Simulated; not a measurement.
C24H8ClCrN16 at 6 levels of theory: results, times and hardware

C24H8ClCrN16 has 50 atoms, and is taken here as neutral and with spin multiplicity 4, which need not be its ground state. A run at the B3LYP-D4/def2-SVP level (649 basis functions) finished in 13 s, on one NVIDIA H100 GPU and 2 threads of an AMD EPYC 7R13 (Zen 3), building on an earlier run.

Neighbour distances include: Cr–Cl 2.19 Å, Cr–N 1.99 Å, C–N 1.32 to 1.38 Å, C–C 1.41 to 1.46 Å. Single points, computed with an electronic-structure code. Settings: def2-SVP (649 functions); unrestricted; no search from other starts; density fitting; started from an earlier run. Each run used one NVIDIA H100 GPU and 2 threads of an AMD EPYC 7R13 (Zen 3).

Method      Energy (hartree)  Dipole (D)  Wall time  Notes
PBE-D4      −3296.34915       –           11 s
r²SCAN-D4   −3297.71299       2.47        16 s       also forces
HF          −3285.99138       –           20 s
B3LYP-D4    −3298.81981       –           13 s
PBE0-D4     −3296.37798       2.61        16 s       also forces
r²SCANh-D4  −3297.57650       –           17 s

No ratio to PBE-D4 is drawn for the higher levels, because of different settings or a start from an earlier run. ⟨S²⟩ of the unrestricted determinant reaches 7.64, against 3.75 for a pure spin state.

The B3LYP-D4 run was launched with:
    dft run in.yaml --threads 2 --pin off --events-out ev --progress --plain --max-ram 22528MiB --backend cuda --devices 0, --max-vram 18GiB

Each time is the wall time of a single run on a host shared with other jobs, which makes it rough. Other jobs may have used the GPU too. The program was a development build of December 2026, and later builds may differ in speed. Results belong to these settings; their convergence is not shown here.
